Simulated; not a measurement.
# What RPBE and CCSD(T) cost for CH5ClO2Si

CH5ClO2Si (SMILES OC[SiH](O)Cl) has 10 atoms, and is taken here as neutral and with spin multiplicity 3, which need not be its ground state. A run at the CCSD(T)/cc-pVDZ level (103 basis functions) took 42 s, on 4 threads of an Arm Neoverse V1. Every run below took under a minute.

Neighbour distances include: Si–Cl 2.07 Å, Si–O 1.63 Å, Si–C 1.88 Å, C–O 1.43 Å. Single points, computed with an electronic-structure code. Settings: unrestricted. Hardware for each run: 4 threads of an Arm Neoverse V1.

| Method | Basis | Energy (hartree) | Correlation energy (hartree) | Dipole (D) | Wall time | Notes |
| --- | --- | --- | --- | --- | --- | --- |
| RPBE | aug-cc-pVDZ (168 functions) | −941.08965 | – | 2.75 | 14 s | also forces |
| CCSD(T) | cc-pVDZ (103 functions) | −939.59206 | −0.80693 | – | 42 s | 13 frozen orbitals; density fitting |

No ratio is drawn from the two times, since the runs differ in settings. The T1 diagnostic reaches 0.046, so coupled cluster is less dependable here than usual.

The CCSD(T)/cc-pVDZ run was launched with `dft run in.yaml --threads 4 --pin off --events-out ev --progress --plain --max-ram 10444MiB`.

Each time is the wall time of a single run on a shared host, where other jobs can slow it. The times of the program are those of a development build of December 2026. Unless noted, its times include a search for a lower state from other starts. The results hold for the settings shown, and need not be converged.
